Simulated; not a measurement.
Timings for C28H28CrN4: PBE, HSE06 and more

C28H28CrN4 has 61 atoms, and is taken here as neutral and with spin multiplicity 3, which need not be its ground state. A run at the HSE06-D4/def2-SVP level (619 basis functions) finished in 16 s, on one NVIDIA H100 GPU and 2 threads of an AMD EPYC 7R13 (Zen 3), building on an earlier run. Every run below took under a minute.

Neighbour distances: Cr–N 2.03 Å, C–N 1.37 Å, C–C 1.38 to 1.49 Å, C–H 1.09 to 1.10 Å. Single points, run with an electronic-structure code. Settings: unrestricted; no search from other starts. Each run used one NVIDIA H100 GPU and 2 threads of an AMD EPYC 7R13 (Zen 3).

Method     Basis                     Energy (hartree)  Wall time  Notes
PBE-D4     def2-SVP (619 functions)  −2344.66760       34 s       density fitting; started from an earlier run
r²SCAN-D4  def2-SVP (619 functions)  −2345.70712       24 s       density fitting; started from an earlier run
HF         STO-3G (206 functions)    −2311.29652       12 s
BHLYP-D4   def2-SVP (619 functions)  −2345.67555       19 s       density fitting; started from an earlier run
HSE06-D4   def2-SVP (619 functions)  −2344.70778       16 s       density fitting; started from an earlier run
PBE0-D4    def2-SVP (619 functions)  −2344.79007       39 s       density fitting; started from an earlier run

No ratio to PBE-D4/def2-SVP is drawn for the higher levels, because of a start from an earlier run. ⟨S²⟩ of the unrestricted determinant reaches 5.29, against 2.00 for a pure spin state.

The HSE06-D4/def2-SVP run was launched with:
    dft run in.yaml --threads 2 --pin off --events-out ev --progress --plain --max-ram 22528MiB --backend cuda --devices 0, --max-vram 18GiB

Times are wall-clock times, each measured once on a host shared with other jobs, which makes it rough. Other jobs may have used the GPU too. The program was a development build of December 2026, and later builds may differ in speed. The results hold for the settings shown, and need not be converged.
